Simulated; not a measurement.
# How long does r²SCAN take for C2H8AlSi?

C2H8AlSi (SMILES [CH3][AlH][CH2][SiH2+]) has 12 atoms, and is taken here with a charge of +1 and with spin multiplicity 1. A run at the r²SCAN-D4/def2-SVP level (104 basis functions) needed 2.0 s, on 2 threads of an Arm Neoverse V1. Every run below took under ten seconds.

Neighbour distances include: Si–C 1.84 Å, Al–C 1.96 to 2.11 Å, Si–H 1.46 Å, Al–H 1.54 Å. Single points, run with an electronic-structure code. Each run used 2 threads of an Arm Neoverse V1.

| Method | Basis | Energy (hartree) | Wall time | Notes |
| --- | --- | --- | --- | --- |
| r²SCAN-D4 | def2-SVP (104 functions) | −612.31521 | 2.0 s | no search from other starts |
| HF | STO-3G (36 functions) | −603.92174 | 0.14 s |  |

No cost ratio is given, since the runs differ in settings.

The r²SCAN-D4/def2-SVP run was launched with `dft run input.yaml --threads 2 --pin off --max-ram 4350MiB --events-out events.jsonl --progress --plain --runs-dir runs`.

Times are wall-clock times, each measured once on a shared host, where other jobs can slow it. The times of the program are those of a development build of December 2026. Unless noted, its times include a search for a lower state from other starts. The results hold for the settings shown, and need not be converged.
